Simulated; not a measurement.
What B3LYP and RPA@PBE cost for CH2ClF

CH2ClF (SMILES FCCl) has 5 atoms, and is taken here as neutral and with spin multiplicity 3, which need not be its ground state. A run at the RPA@PBE/cc-pVTZ level (122 basis functions) finished in 23 s, on 1 thread of an Arm Neoverse V1. Every run below took under a minute.

Neighbour distances: C–Cl 1.77 Å, C–F 1.35 Å, C–H 1.09 Å. Single point, run with an electronic-structure code. Settings: cc-pVTZ (122 functions); unrestricted; density fitting. RPA@PBE (7 frozen orbitals) took 23 s on 1 thread of an Arm Neoverse V1. Result: energy −598.70554 hartree, correlation energy −0.99256 hartree.

Another geometry was used too. Neighbour distances: C–Cl 1.78 Å, C–F 1.36 Å, C–H 1.09 Å. Single point with forces, computed with an electronic-structure code. Settings: def2-TZVP (111 functions); unrestricted. B3LYP-D4 took 1.3 s on 4 threads of an Intel Xeon Platinum 8488C (Sapphire Rapids). Result: energy −599.18862 hartree, dipole 1.38 D.

The RPA@PBE/cc-pVTZ run was launched with:
    dft run molecule.yaml --threads 1 --pin off --max-ram 3480MiB --events-out events.jsonl --progress --plain --runs-dir runs

Times are wall-clock times, each measured once on a shared host, where other jobs can slow it. The program was a development build of December 2026, and later builds may differ in speed. Unless noted, its times include a search for a lower state from other starts. Results belong to these settings; their convergence is not shown here.
